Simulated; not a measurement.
# How long does HSE06 take for Tl2SeS?

The system is a crystal of composition Tl2SeS. A run at the HSE06 level (8 atoms, 4×4×4 k mesh) took 4.9 min, on 4 threads of an Arm Neoverse V2. Every run below took under ten minutes.

Cell: 8 atoms, space group Fmmm, edges of 7.902, 6.553 and 6.606 Å, angles of 73.8°, 52.8° and 53.4°, 27.12 Å³ per atom. Single points with forces, stress and bands on a path, run with an electronic-structure code. Settings: no spin polarisation. Each one ran with 4 threads of an Arm Neoverse V2.
- PBE (plane waves to 420 eV with PAW; 6×6×6 mesh): 13 s; gap 0.19 eV, pressure 2.5 GPa, largest force 0.204 eV/Å
- r²SCAN (plane waves to 500 eV with PAW; 6×6×6 mesh; also fields on a grid): 23 s; gap 0.40 eV, pressure 1.0 GPa, largest force 0.029 eV/Å
- HSE06 (plane waves to 420 eV with PAW; 4×4×4 mesh; also fields on a grid): 4.9 min; gap 1.11 eV, pressure 0.7 GPa, largest force 0.291 eV/Å

No ratio to PBE is drawn for r²SCAN or HSE06, since the runs differ in settings.

Starting cell: 8 atoms, space group Fmmm, edges of 7.905, 6.559 and 6.613 Å, angles of 73.8°, 52.8° and 53.4°, 27.20 Å³ per atom. Relaxation of cell and atoms, run with an electronic-structure code. Settings: plane waves to 500 eV with PAW; a 4×4×4 k mesh; no spin polarisation. r²SCAN+rVV10 took 88 s on 4 threads of an Arm Neoverse V2. Result: relaxed volume 27.12 Å³/atom, gap 0.70 eV.

The HSE06 run was launched with `dft run input.yaml --threads 4 --pin off --max-ram 5529MiB --backend cpu --events-out ev --progress --plain --runs-dir out`.

Each time is the wall time of a single run on a host shared with other jobs, which makes it rough. The program was a development build of December 2026, and later builds may differ in speed. Gaps are read on the k mesh, which can miss the band edges. The results hold for the settings shown, and need not be converged.
